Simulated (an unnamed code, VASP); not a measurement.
CuO at 6 levels of theory: results, times and hardware

The system is a crystal of composition CuO. A run at the HSE06 level (4 atoms, 5×5×4 k mesh) needed 3.1 min in the unnamed code, on 2 threads of an Arm Neoverse V2.

Cell: 4 atoms, space group P4/nmm, edges of 3.175, 3.175 and 4.650 Å, angles of 90°, 11.72 Å³ per atom. Single points with forces and stress, run with the unnamed code. Settings: a 5×5×4 k mesh; no spin polarisation. Each one ran with 2 threads of an Arm Neoverse V2.

Method   Basis        Gap (eV)  Pressure (GPa)  Largest force (eV/Å)  Wall time  Notes
PBE      PAW, 420 eV  none      16.8            0.892                 2.6 s      also bands on a path
r²SCAN   PAW, 500 eV  none      10.3            1.455                 5.3 s      also bands on a path
HSE06    PAW, 420 eV  none      11.0            1.810                 3.1 min    also bands on a path
PBE0     PAW, 420 eV  none      10.8            1.866                 30 s       also fields on a grid
r²SCAN0  PAW, 500 eV  none      7.0             2.167                 43 s       also fields on a grid

No ratio to PBE is drawn for the higher levels, since the runs differ in settings. The forces show that the atoms are well away from equilibrium.

The starting cell is the same as above. Relaxations of cell and atoms, computed with VASP 6.6.1. Settings: plane waves to 600 eV with PAW (Cu, O); no spin polarisation.

Method    k mesh  Relaxed volume (Å³/atom)  Gap (eV)  Hardware                                                 Notes
PBE       6×6×5   14.19                     none      1 MPI rank, Intel Xeon Platinum 8175M (Skylake)
r²SCAN+U  8×8×6   12.12                     none      1 MPI rank, Intel Xeon Platinum 8488C (Sapphire Rapids)  U = 5.3 eV on Cu

The HSE06 run was launched with:
    dft run input.yaml --threads 2 --pin off --max-ram 5632MiB --backend cpu --events-out ev --progress --plain --runs-dir out

Each time is the wall time of a single run on a shared host, where other jobs can slow it. The unnamed code was a development build of December 2026, and later builds may differ in speed. Results belong to these settings; their convergence is not shown here.
